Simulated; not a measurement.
# How long does CCSD(T) take for CH4BFSi?

CH4BFSi has 8 atoms, and is taken here as neutral and with spin multiplicity 1. A run at the CCSD(T)/def2-TZVPP level (191 basis functions) needed 39 s, on 2 threads of an Arm Neoverse V2. Every run below took under a minute.

Neighbour distances include: Si–F 1.60 Å, Si–C 1.71 Å, B–Si 1.96 Å, C–H 1.08 to 1.09 Å. Single points, run with an electronic-structure code. Settings: def2-TZVPP (191 functions). Hardware for each run: 2 threads of an Arm Neoverse V2.
- PBE-D4: 1.6 s; energy −454.41382 hartree
- r²SCAN-D4: 3.0 s; energy −454.64382 hartree
- B3LYP-D4: 2.2 s; energy −454.79361 hartree
- PBE0-D4: 2.2 s; energy −454.44909 hartree, HOMO–LUMO gap 3.66 eV
- ωB97M-V: 6.5 s; energy −454.66727 hartree
- CCSD(T) (8 frozen orbitals): 39 s; energy −453.99774 hartree, correlation energy −0.69041 hartree

At the same numerical settings on the same kind of machine, r²SCAN-D4 took about 1.9 times as long as PBE-D4, ωB97M-V about 4.2 times and CCSD(T) about 25 times.

The CCSD(T) run was launched with `dft run in.yaml --threads 2 --pin off --events-out ev --progress --plain --max-ram 4352MiB`.

Each time is the wall time of a single run on a shared host, where other jobs can slow it. The times of the program are those of a development build of December 2026. Unless noted, its times include a search for a lower state from other starts. Results belong to these settings; their convergence is not shown here.
